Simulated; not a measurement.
# C2H6GaNO3 at 2 levels of theory: results, times and hardware

C2H6GaNO3 (SMILES OC1=[N+]([GaH-]([OH])[OH])C1) has 13 atoms, and is taken here as neutral and with spin multiplicity 1. A run at the r²SCAN-D4/def2-SVP level (146 basis functions) needed 2.1 s, on 2 threads of an Intel Xeon 6975P-C (Granite Rapids). Every run below took under ten seconds.

Neighbour distances include: Ga–O 1.73 to 1.83 Å, Ga–N 2.05 Å, C–O 1.26 Å, C–N 1.27 to 1.50 Å. Single points, computed with an electronic-structure code. Each run used 2 threads of an Intel Xeon 6975P-C (Granite Rapids).
- r²SCAN-D4 (def2-SVP, 146 functions; no search from other starts): 2.1 s; energy −2284.40441 hartree, HOMO–LUMO gap 5.33 eV
- HF (STO-3G, 54 functions): 0.34 s; energy −2254.40368 hartree

No cost ratio is given, since the runs differ in settings.

The r²SCAN-D4/def2-SVP run was launched with `dft run input.yaml --threads 2 --pin off --max-ram 6090MiB --events-out events.jsonl --progress --plain --runs-dir runs`.

Times are wall-clock times, each measured once on a shared host, where other jobs can slow it. The program was a development build of December 2026, and later builds may differ in speed. Unless noted, its times include a search for a lower state from other starts. Results belong to these settings; their convergence is not shown here.
